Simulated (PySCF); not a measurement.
# C8H10Si at 2 levels of theory: results, times and hardware

C8H10Si (SMILES C=CC1=C[SiH2]C=C1C=C) has 19 atoms, and is taken here as neutral and with spin multiplicity 1. An NMR calculation at the PBE0/pcSseg-1 level (210 basis functions) needed 82 s in PySCF, on 1 thread of an Arm Neoverse N1. Every run below took under five minutes.

Neighbour distances: Si–C 1.86 Å, C–C 1.34 to 1.51 Å, Si–H 1.50 Å, C–H 1.09 to 1.10 Å. NMR calculations, run with PySCF 2.14.0 (with in-house routines). Settings: pcSseg-1 (210 functions); density fitting. Each run used 1 thread of an Arm Neoverse N1.
- PBE0 (continuum solvent, acetone; also field gradients and a triplet excitation): 82 s; mean C shielding 40.4 ppm, mean H shielding 25.33 ppm, HOMO–LUMO gap 4.70 eV
- ωB97X-D: 88 s; mean C shielding 40.3 ppm, mean H shielding 25.62 ppm, HOMO–LUMO gap 8.14 eV

No ratio is drawn from the two times, since the runs differ in settings.

Times are wall-clock times, each measured once on a shared host, where other jobs can slow it. Results belong to these settings; their convergence is not shown here.
